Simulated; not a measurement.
# C7H7FO at 3 levels of theory: results, times and hardware

C7H7FO (SMILES C#CC1=C(O)C(CF)C1) has 16 atoms, and is taken here as neutral and with spin multiplicity 1. A run at the CCSD(T)/def2-SVP level (161 basis functions) finished in 5.0 min, on 2 threads of an AMD EPYC (Zen 3). Every run below took under ten minutes.

Neighbour distances include: C–F 1.37 Å, C–O 1.33 Å, C–C 1.22 to 1.56 Å, O–H 0.97 Å. Single points, computed with an electronic-structure code. Hardware for each run: 2 threads of an AMD EPYC (Zen 3).

| Method | Basis | Energy (hartree) | Correlation energy (hartree) | Wall time | Notes |
| --- | --- | --- | --- | --- | --- |
| MP2 | def2-TZVPP (377 functions) | −445.10321 | −1.59352 | 70 s | 9 frozen orbitals |
| CCSD(T) | def2-SVP (161 functions) | −444.37935 | −1.38396 | 5.0 min | 9 frozen orbitals |

No cost ratio is given, since the runs differ in settings.

Another geometry was used too. Neighbour distances include: C–F 1.37 Å, C–O 1.35 Å, C–C 1.20 to 1.56 Å, O–H 0.97 Å. Single point, run with an electronic-structure code. Settings: def2-SVP (161 functions); no search from other starts. r²SCAN-D4 took 8.1 s on 2 threads of an AMD EPYC (Zen 3). Result: energy −445.32845 hartree, HOMO–LUMO gap 4.36 eV.

The CCSD(T)/def2-SVP run was launched with `dft run input.yaml --threads 2 --pin off --max-ram 5220MiB --events-out events.jsonl --progress --plain --runs-dir runs`.

Times are wall-clock times, each measured once on a host shared with other jobs, which makes it rough. The times of the program are those of a development build of December 2026. Unless noted, its times include a search for a lower state from other starts. The results hold for the settings shown, and need not be converged.
